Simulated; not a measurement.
# Si2S2 at 10 levels of theory: results, times and hardware

Si2S2 has 4 atoms, and is taken here as neutral and with spin multiplicity 3, which need not be its ground state. A run at the CCSD(T)/def2-TZVPP level (168 basis functions) needed 16 s, on 4 threads of an Arm Neoverse V2, building on an earlier run. Every run below took under a minute.

Neighbour distances: Si–S 2.14 Å. Single points, computed with an electronic-structure code. Settings: unrestricted; no search from other starts; started from an earlier run. Hardware for each run: 4 threads of an Arm Neoverse V2.

| Method | Basis | Energy (hartree) | Correlation energy (hartree) | Wall time | Notes |
| --- | --- | --- | --- | --- | --- |
| LDA | def2-TZVP (148 functions) | −1370.41157 | – | 0.85 s |  |
| PBE-D4 | def2-TZVP (148 functions) | −1374.81760 | – | 1.6 s |  |
| r²SCAN-D4 | def2-TZVP (148 functions) | −1375.33089 | – | 4.1 s |  |
| HF | def2-TZVP (148 functions) | −1372.97970 | – | 3.1 s |  |
| HSE06-D4 | def2-TZVP (148 functions) | −1374.89271 | – | 3.0 s |  |
| PBE0-D4 | def2-TZVP (148 functions) | −1374.91904 | – | 2.5 s |  |
| ωB97X-V | def2-TZVP (148 functions) | −1375.18659 | – | 17 s |  |
| MP2 | def2-TZVP (148 functions) | −1373.48631 | −0.50659 | 1.6 s | 20 frozen orbitals |
| RPA@PBE | def2-TZVP (148 functions) | −1373.81182 | −0.89730 | 2.2 s | 20 frozen orbitals |
| CCSD(T) | def2-TZVPP (168 functions) | −1373.57791 | −0.59783 | 16 s | 20 frozen orbitals |

No ratio to PBE-D4/def2-TZVP is drawn for the higher levels, because of different settings or a start from an earlier run. The T1 diagnostic reaches 0.058, so coupled cluster is less dependable here than usual.

The CCSD(T)/def2-TZVPP run was launched with `dft run in.yaml --threads 4 --pin off --events-out ev --progress --plain --max-ram 3916MiB`.

Each time is the wall time of a single run on a shared host, where other jobs can slow it. The program was a development build of December 2026, and later builds may differ in speed. Results belong to these settings; their convergence is not shown here.
